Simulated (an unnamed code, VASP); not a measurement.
What r²SCAN cost for CaWO4

The system is a crystal of composition CaWO4. A relaxation of cell and atoms at the r²SCAN+rVV10 level (6 atoms, 6×6×4 k mesh) needed 20 min in VASP, with 1 MPI rank on an AMD EPYC (Zen 5).

Starting cell: 6 atoms, space group P4/mmm, edges of 3.440, 3.440 and 5.394 Å, angles of 90°, 10.64 Å³ per atom. Relaxation of cell and atoms, run with VASP 6.6.1. Settings: plane waves to 660 eV with PAW (Ca_sv, O, W_sv); a 6×6×4 k mesh; no spin polarisation. r²SCAN+rVV10 took 20 min with 1 MPI rank on an AMD EPYC (Zen 5). Result: relaxed volume 10.75 Å³/atom, no gap.

The time of r²SCAN+rVV10 includes a first relaxation with PBE, which took 3.9 min.

Starting cell: 6 atoms, space group P1, edges of 3.780, 3.733 and 6.323 Å, angles of 90.1°, 90.3° and 90.5°, 14.87 Å³ per atom. Relaxation of cell and atoms, computed with the unnamed code. Further output: fields on a grid. Settings: plane waves to 420 eV with PAW; a 6×6×4 k mesh; no spin polarisation; PBEsol. Result: relaxed volume 14.80 Å³/atom, gap 2.78 eV.

Each step of the r²SCAN+rVV10 run was launched with:
    mpirun -np 1 vasp_std > vasp.out

Each time is the wall time of a single run on a host shared with other jobs, which makes it rough. Gaps are read on the k mesh, which can miss the band edges. Results belong to these settings; their convergence is not shown here.
